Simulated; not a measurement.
# The cost of calculations on GaBGeH3Cl

GaBGeH3Cl (SMILES [BH2][GeH-][Ga+][Cl]) has 7 atoms, and is taken here as neutral and with spin multiplicity 1. A run at the CCSD(T)/def2-SVP level (111 basis functions) took 17 s, on 2 threads of an Intel Xeon Platinum 8259CL (Cascade Lake). Every run below took under a minute.

Neighbour distances include: Ga–Ge 2.38 Å, Ga–Cl 2.16 Å, B–Ge 2.07 Å, Ge–H 1.57 Å. Single points, run with an electronic-structure code. Hardware for each run: 2 threads of an Intel Xeon Platinum 8259CL (Cascade Lake).

| Method | Basis | Energy (hartree) | Correlation energy (hartree) | Wall time | Notes |
| --- | --- | --- | --- | --- | --- |
| MP2 | def2-TZVPP (211 functions) | −4485.33361 | −0.75906 | 11 s | 24 frozen orbitals |
| CCSD(T) | def2-SVP (111 functions) | −4484.57012 | −0.69441 | 17 s | 24 frozen orbitals |

No ratio is drawn from the two times, since the runs differ in settings.

Another geometry was used too. Neighbour distances include: Ga–Ge 2.55 Å, Ga–Cl 2.14 Å, B–Ge 2.06 Å, Ge–H 1.61 Å. Single point, computed with an electronic-structure code. Settings: def2-SVP (111 functions); no search from other starts. r²SCAN-D4 took 2.1 s on 2 threads of an Intel Xeon Platinum 8259CL (Cascade Lake). Result: energy −4487.98171 hartree, HOMO–LUMO gap 2.28 eV.

The CCSD(T)/def2-SVP run was launched with `dft run input.yaml --threads 2 --pin off --max-ram 4350MiB --events-out events.jsonl --progress --plain --runs-dir runs`.

Times are wall-clock times, each measured once on a shared host, where other jobs can slow it. The times of the program are those of a development build of December 2026. Unless noted, its times include a search for a lower state from other starts. The results hold for the settings shown, and need not be converged.
